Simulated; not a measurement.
# How long does CCSD(T) take for C2H6OSn?

C2H6OSn (SMILES [CH3][SnH]1[CH2][O]1) has 10 atoms, and is taken here as neutral and with spin multiplicity 1. A run at the CCSD(T)/def2-TZVPP level (227 basis functions) needed 2.5 min, on 4 threads of an Arm Neoverse V1. Every run below took under five minutes.

Neighbour distances include: Sn–O 2.16 Å, Sn–C 2.14 to 2.18 Å, C–O 1.32 Å, Sn–H 1.72 Å. Single points, run with an electronic-structure code. Settings: core potential. Each run used 4 threads of an Arm Neoverse V1.

| Method | Basis | Energy (hartree) | Correlation energy (hartree) | HOMO–LUMO gap (eV) | Dipole (D) | Wall time | Notes |
| --- | --- | --- | --- | --- | --- | --- | --- |
| PBE-D4 | def2-TZVPP (227 functions) | −369.17237 | – | 2.81 | 2.10 | 2.2 s | also forces |
| r²SCAN-D4 | def2-TZVPP (227 functions) | −369.35307 | – | 3.07 | 2.13 | 3.9 s | also forces |
| B3LYP-D4 | def2-TZVPP (227 functions) | −369.44493 | – | 4.06 | 2.28 | 3.6 s | also forces |
| PBE0-D4 | def2-TZVPP (227 functions) | −369.18398 | – | 4.44 | – | 2.3 s |  |
| ωB97X-V | def2-TZVPP (227 functions) | −369.27892 | – | 8.35 | – | 7.0 s |  |
| B2PLYP | def2-TZVPP (227 functions) | −369.01963 | – | – | – | 5.5 s | 7 frozen orbitals |
| MP2 | def2-QZVPP (433 functions) | −368.61734 | −1.18273 | – | – | 19 s | 7 frozen orbitals |
| CCSD(T) | def2-TZVPP (227 functions) | −368.40738 | −0.98252 | – | – | 2.5 min | 7 frozen orbitals |

On like hardware and at like settings, r²SCAN-D4/def2-TZVPP took about 1.8 times as long as PBE-D4/def2-TZVPP, and B3LYP-D4/def2-TZVPP about 1.6 times. No ratio to PBE-D4/def2-TZVPP is drawn for the other higher levels, since the runs differ in settings.

The CCSD(T)/def2-TZVPP run was launched with `dft run in.yaml --threads 4 --pin off --events-out ev --progress --plain --max-ram 10444MiB`.

Times are wall-clock times, each measured once on a shared host, where other jobs can slow it. The times of the program are those of a development build of December 2026. Unless noted, its times include a search for a lower state from other starts. The results hold for the settings shown, and need not be converged.
